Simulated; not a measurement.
# CH2ClSi at 6 levels of theory: results, times and hardware

CH2ClSi has 5 atoms, and is taken here as neutral and with spin multiplicity 2. A run at the CCSD(T)/def2-TZVPP level (143 basis functions) finished in 35 s, on 2 threads of an AMD EPYC 7B13 (Zen 3).

Neighbour distances: C–Cl 1.70 Å, Si–C 1.81 Å, Si–H 1.52 Å, C–H 1.09 Å. Single points, run with an electronic-structure code. Settings: def2-TZVPP (143 functions); unrestricted. Hardware for each run: 2 threads of an AMD EPYC 7B13 (Zen 3).

| Method | Energy (hartree) | Correlation energy (hartree) | Wall time | Notes |
| --- | --- | --- | --- | --- |
| PBE-D4 | −788.54796 | – | 2.2 s |  |
| r²SCAN-D4 | −788.84879 | – | 5.5 s |  |
| B3LYP-D4 | −788.97344 | – | 3.5 s |  |
| PBE0-D4 | −788.60964 | – | 3.7 s |  |
| ωB97M-V | −788.86430 | – | 9.0 s |  |
| CCSD(T) | −787.89958 | −0.49288 | 35 s | 11 frozen orbitals |

No ratio to PBE-D4 is drawn for the higher levels, because of different settings or searches for a lower state. ⟨S²⟩ of the unrestricted determinant reaches 1.11, against 0.75 for a pure spin state.

The CCSD(T) run was launched with `dft run in.yaml --threads 2 --pin off --events-out ev --progress --plain --max-ram 4352MiB`.

Times are wall-clock times, each measured once on a shared host, where other jobs can slow it. The times of the program are those of a development build of December 2026. Unless noted, its times include a search for a lower state from other starts. The results hold for the settings shown, and need not be converged.
